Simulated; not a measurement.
# C3H4FNS at 8 levels of theory: results, times and hardware

C3H4FNS (SMILES C#CC(N)(F)S) has 10 atoms, and is taken here as neutral and with spin multiplicity 1. A run at the CCSD(T)/def2-TZVPP level (253 basis functions) took 2.5 min, on 4 threads of an Arm Neoverse V2. Every run below took under five minutes.

Neighbour distances include: C–S 1.84 Å, C–F 1.38 Å, C–N 1.41 Å, C–C 1.20 to 1.46 Å. Single points, computed with an electronic-structure code. Each one ran with 4 threads of an Arm Neoverse V2.

| Method | Basis | Energy (hartree) | Correlation energy (hartree) | HOMO–LUMO gap (eV) | Dipole (D) | Wall time | Notes |
| --- | --- | --- | --- | --- | --- | --- | --- |
| PBE-D4 | def2-TZVPP (253 functions) | −669.08437 | – | 4.72 | 1.94 | 2.0 s | also forces |
| r²SCAN-D4 | def2-TZVPP (253 functions) | −669.38750 | – | 5.23 | 2.00 | 3.9 s | also forces |
| B3LYP-D4 | def2-TZVPP (253 functions) | −669.58653 | – | 6.47 | 2.08 | 3.9 s | also forces |
| PBE0-D4 | def2-TZVPP (253 functions) | −669.12125 | – | 6.96 | – | 2.5 s |  |
| ωB97X-V | def2-TZVPP (253 functions) | −669.40685 | – | 11.55 | – | 6.0 s |  |
| B2PLYP | def2-TZVPP (253 functions) | −669.23102 | – | – | – | 4.7 s | 10 frozen orbitals |
| MP2 | def2-QZVPP (475 functions) | −668.59885 | −1.18664 | – | – | 18 s | 10 frozen orbitals |
| CCSD(T) | def2-TZVPP (253 functions) | −668.57231 | −1.18290 | – | – | 2.5 min | 10 frozen orbitals |

On like hardware and at like settings, r²SCAN-D4/def2-TZVPP took about 1.9 times as long as PBE-D4/def2-TZVPP, and B3LYP-D4/def2-TZVPP about 1.9 times. No ratio to PBE-D4/def2-TZVPP is drawn for the other higher levels, since the runs differ in settings.

The CCSD(T)/def2-TZVPP run was launched with `dft run in.yaml --threads 4 --pin off --events-out ev --progress --plain --max-ram 10444MiB`.

Each time is the wall time of a single run on a host shared with other jobs, which makes it rough. The times of the program are those of a development build of December 2026. Unless noted, its times include a search for a lower state from other starts. The results hold for the settings shown, and need not be converged.
